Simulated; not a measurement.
# The cost of calculations on GaSiH6OCl

GaSiH6OCl has 10 atoms, and is taken here as neutral and with spin multiplicity 1. A geometry optimisation at the BHLYP/def2-SVP level (112 basis functions) finished in 12 s, on 2 threads of an AMD EPYC 9R45 (Zen 5). Every run below took under a minute.

Neighbour distances at the start include: Ga–O 1.85 Å, Si–O 1.64 Å, Ga–H 1.55 Å, Cl–H 1.31 Å. No bond of normal length joins GaSiH5O and HCl, which come within 2.26 Å. Geometry optimisation, computed with an electronic-structure code. Settings: def2-SVP (112 functions). BHLYP took 12 s on 2 threads of an AMD EPYC 9R45 (Zen 5). Result: energy −2752.82416 hartree, dipole 0.42 D.

Neighbour distances at the start include: Ga–O 1.81 Å, Si–O 1.68 Å, Ga–H 1.57 Å, Cl–H 1.34 Å. No bond of normal length joins GaSiH5O and HCl, which come within 2.20 Å. Geometry optimisation, run with an electronic-structure code. Settings: def2-SVP (112 functions). PBE took 54 s on 2 threads of an Arm Neoverse V2. Result: energy −2752.18931 hartree, dipole 3.84 D.

The BHLYP run was launched with `dft run input.yaml --threads 2 --pin off --max-ram 3072MiB --backend cpu --events-out ev --progress --plain --runs-dir out`.

Each time is the wall time of a single run on a host shared with other jobs, which makes it rough. The program was a development build of December 2026, and later builds may differ in speed. Unless noted, its times include a search for a lower state from other starts. The results hold for the settings shown, and need not be converged.
